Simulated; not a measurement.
# The cost of calculations on CH2BClSi

CH2BClSi (SMILES C=B[Si]Cl) has 6 atoms, and is taken here as neutral and with spin multiplicity 1. A run at the r²SCAN-D4/def2-SVP level (74 basis functions) needed 1.6 s, on 1 thread of an Arm Neoverse V2. Every run below took under ten seconds.

Neighbour distances: Si–Cl 2.07 Å, B–Si 1.86 Å, B–C 1.40 Å, C–H 1.08 Å. Single points, run with an electronic-structure code. Hardware for each run: 1 thread of an Arm Neoverse V2.
- r²SCAN-D4 (def2-SVP, 74 functions; no search from other starts): 1.6 s; energy −813.39395 hartree
- HF (STO-3G, 30 functions): 0.12 s; energy −803.01824 hartree

No ratio is drawn from the two times, since the runs differ in settings.

The r²SCAN-D4/def2-SVP run was launched with `dft run input.yaml --threads 1 --pin off --max-ram 2610MiB --events-out events.jsonl --progress --plain --runs-dir runs`.

Each time is the wall time of a single run on a shared host, where other jobs can slow it. The times of the program are those of a development build of December 2026. Unless noted, its times include a search for a lower state from other starts. Results belong to these settings; their convergence is not shown here.
